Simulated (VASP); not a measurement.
# Al5Si3C3N5 at 2 levels of theory: results, times and hardware

The system is a periodic cell of composition Al5Si3C3N5. A run at the r²SCAN level (96 atoms, 1×1×1 k mesh) needed 24 min in VASP, with 1 MPI rank on an Intel Xeon Platinum 8259CL (Cascade Lake).

Cell: 96 atoms, space group P1, edges of 9.275, 10.960 and 10.122 Å, angles of 90°, 10.72 Å³ per atom. Single points with forces and stress, computed with VASP 6.6.1. Settings: no spin polarisation.

| Method | Basis | k mesh | Pressure (GPa) | Largest force (eV/Å) | Wall time | Hardware | Notes |
| --- | --- | --- | --- | --- | --- | --- | --- |
| PBEsol | PAW (Al, C, N, Si), 700 eV | 1×1×1 shifted | 0.0 | 0.116 | 14 min | 1 MPI rank, Intel Xeon Platinum 8559C (Emerald Rapids) | symmetry off |
| r²SCAN | PAW (Al, C, N, Si), 520 eV | 1×1×1 | −1.2 | 0.350 | 24 min | 1 MPI rank, Intel Xeon Platinum 8259CL (Cascade Lake) | also fields on a grid |

No cost ratio is given, since the runs differ in hardware and settings. The time of r²SCAN includes a first step with PBE, which took 6.8 min.

Each step of the r²SCAN run was launched with `mpirun -np 1 vasp_gam > vasp.out`.

Times are wall-clock times, each measured once on a shared host, where other jobs can slow it. The results hold for the settings shown, and need not be converged.
